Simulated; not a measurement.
C5H12O at 2 levels of theory: results, times and hardware

C5H12O (SMILES CCCCCO) has 18 atoms, and is taken here as neutral and with spin multiplicity 3, which need not be its ground state. A run at the B2GP-PLYP/aug-pcseg-2 level (552 basis functions) took 75 s, on one NVIDIA H100 GPU and 2 threads of an AMD EPYC 7R13 (Zen 3).

Neighbour distances: C–O 1.43 Å, C–C 1.52 to 1.53 Å, O–H 0.96 Å, C–H 1.09 to 1.10 Å. Single point with forces, run with an electronic-structure code. Settings: def2-TZVP (258 functions); unrestricted. B3LYP-D4 took 4.3 s on 8 threads of an Intel Xeon 6975P-C (Granite Rapids). Result: energy −272.86145 hartree, dipole 4.00 D.

Another geometry was used too. Neighbour distances: C–O 1.38 Å, C–C 1.39 to 1.68 Å, O–H 1.14 Å, C–H 0.53 to 1.24 Å. No bond of normal length joins its 5 pieces, which come within 1.35 Å. The geometry need not be a minimum. Single point with forces, computed with an electronic-structure code. Settings: aug-pcseg-2 (552 functions); unrestricted. B2GP-PLYP (6 frozen orbitals) took 75 s on one NVIDIA H100 GPU and 2 threads of an AMD EPYC 7R13 (Zen 3). Result: energy −271.44757 hartree.

The B2GP-PLYP/aug-pcseg-2 run was launched with:
    dft run in.yaml --threads 2 --pin off --events-out ev --progress --plain --max-ram 22528MiB --backend cuda --devices 0, --max-vram 18GiB

Times are wall-clock times, each measured once on a shared host, where other jobs can slow it. Other jobs may have used the GPU too. The times of the program are those of a development build of December 2026. Unless noted, its times include a search for a lower state from other starts. Results belong to these settings; their convergence is not shown here.
